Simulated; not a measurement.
# CH9AlSi3 at 11 levels of theory: results, times and hardware

CH9AlSi3 has 14 atoms, and is taken here as neutral and with spin multiplicity 1. A run at the CCSD(T)/def2-TZVPP level (325 basis functions) needed 9.4 min, on 4 threads of an Intel Xeon Platinum 8175M (Skylake). Every run below took under ten minutes.

Neighbour distances include: Al–Si 2.32 to 2.57 Å, Si–C 1.80 to 1.90 Å, Al–C 2.05 Å, Si–H 1.48 to 1.60 Å. Single points, run with an electronic-structure code. Hardware for each run: 4 threads of an Intel Xeon Platinum 8175M (Skylake).

| Method | Basis | Energy (hartree) | Correlation energy (hartree) | HOMO–LUMO gap (eV) | Dipole (D) | Wall time | Notes |
| --- | --- | --- | --- | --- | --- | --- | --- |
| LDA | def2-TZVPP (325 functions) | −1149.47982 | – | 3.40 | – | 2.7 s |  |
| BLYP-D4 | def2-TZVPP (325 functions) | −1154.41965 | – | 3.51 | – | 3.6 s |  |
| B97M-V | def2-TZVPP (325 functions) | −1154.17217 | – | 3.87 | – | 12 s |  |
| r²SCAN-D4 | def2-TZVPP (325 functions) | −1154.31234 | – | 3.94 | 1.47 | 7.5 s | also forces |
| HSE06-D4 | def2-TZVPP (325 functions) | −1153.88938 | – | 4.46 | – | 7.0 s |  |
| LC-ωPBE | def2-TZVPP (325 functions) | −1154.05541 | – | 9.63 | – | 5.5 s |  |
| PBE0-D4 | def2-TZVPP (325 functions) | −1153.91916 | – | 5.22 | – | 6.5 s |  |
| PBE-QIDH | def2-TZVPP (325 functions) | −1153.55707 | – | – | – | 11 s | 21 frozen orbitals |
| MP2 | def2-QZVPP (607 functions) | −1152.54462 | −0.67645 | – | – | 48 s | 21 frozen orbitals |
| RPA@PBE | def2-TZVPP (325 functions) | −1152.95308 | −1.19825 | – | – | 8.5 s | 21 frozen orbitals |
| CCSD(T) | def2-TZVPP (325 functions) | −1152.56764 | −0.73518 | – | – | 9.4 min | 21 frozen orbitals |

On like hardware and at like settings, PBE-QIDH/def2-TZVPP took about 4.0 times as long as LDA/def2-TZVPP, RPA@PBE/def2-TZVPP about 3.2 times and CCSD(T)/def2-TZVPP about 210 times. No ratio to LDA/def2-TZVPP is drawn for r²SCAN-D4/def2-TZVPP or MP2/def2-QZVPP, since the runs differ in settings.

The CCSD(T)/def2-TZVPP run was launched with `dft run in.yaml --threads 4 --pin off --events-out ev --progress --plain --max-ram 10444MiB`.

Each time is the wall time of a single run on a shared host, where other jobs can slow it. The program was a development build of December 2026, and later builds may differ in speed. Unless noted, its times include a search for a lower state from other starts. The results hold for the settings shown, and need not be converged.
